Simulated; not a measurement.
The cost of calculations on GeSi2H5

GeSi2H5 (SMILES [SiH3][Si]=[GeH2]) has 8 atoms, and is taken here as neutral and with spin multiplicity 2. A run at the r²SCAN-D4/def2-SVP level (93 basis functions) finished in 3.3 s, on 2 threads of an Intel Xeon Platinum 8259CL (Cascade Lake). Every run below took under ten seconds.

Neighbour distances: Ge–Si 2.40 Å, Si–Si 2.32 Å, Ge–H 1.62 to 1.66 Å, Si–H 1.47 Å. Single points, run with an electronic-structure code. Settings: unrestricted. Hardware for each run: 2 threads of an Intel Xeon Platinum 8259CL (Cascade Lake).

Method     Basis                    Energy (hartree)  Wall time  Notes
r²SCAN-D4  def2-SVP (93 functions)  −2658.38201       3.3 s      no search from other starts
HF         STO-3G (41 functions)    −2625.72105       1.1 s

No ratio is drawn from the two times, since the runs differ in settings.

The r²SCAN-D4/def2-SVP run was launched with:
    dft run input.yaml --threads 2 --pin off --max-ram 4350MiB --events-out events.jsonl --progress --plain --runs-dir runs

Each time is the wall time of a single run on a host shared with other jobs, which makes it rough. The times of the program are those of a development build of December 2026. Unless noted, its times include a search for a lower state from other starts. Results belong to these settings; their convergence is not shown here.
